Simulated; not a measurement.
# Si2NH3Cl2F2 at 2 levels of theory: results, times and hardware

Si2NH3Cl2F2 (SMILES N[Si](Cl)(Cl)[SiH](F)F) has 10 atoms, and is taken here as neutral and with spin multiplicity 1. A run at the r²SCAN-D4/def2-SVP level (129 basis functions) took 4.2 s, on 2 threads of an AMD EPYC (Zen 3).

Neighbour distances include: Si–Cl 2.03 Å, Si–Si 2.30 Å, Si–F 1.60 Å, Si–N 1.72 Å. Single points, run with an electronic-structure code. Hardware for each run: 2 threads of an AMD EPYC (Zen 3).

| Method | Basis | Energy (hartree) | Wall time | Notes |
| --- | --- | --- | --- | --- |
| r²SCAN-D4 | def2-SVP (129 functions) | −1754.99013 | 4.2 s | no search from other starts |
| HF | STO-3G (54 functions) | −1732.10569 | 0.80 s |  |

No ratio is drawn from the two times, since the runs differ in settings.

The r²SCAN-D4/def2-SVP run was launched with `dft run input.yaml --threads 2 --pin off --max-ram 4350MiB --events-out events.jsonl --progress --plain --runs-dir runs`.

Each time is the wall time of a single run on a shared host, where other jobs can slow it. The program was a development build of December 2026, and later builds may differ in speed. Unless noted, its times include a search for a lower state from other starts. The results hold for the settings shown, and need not be converged.
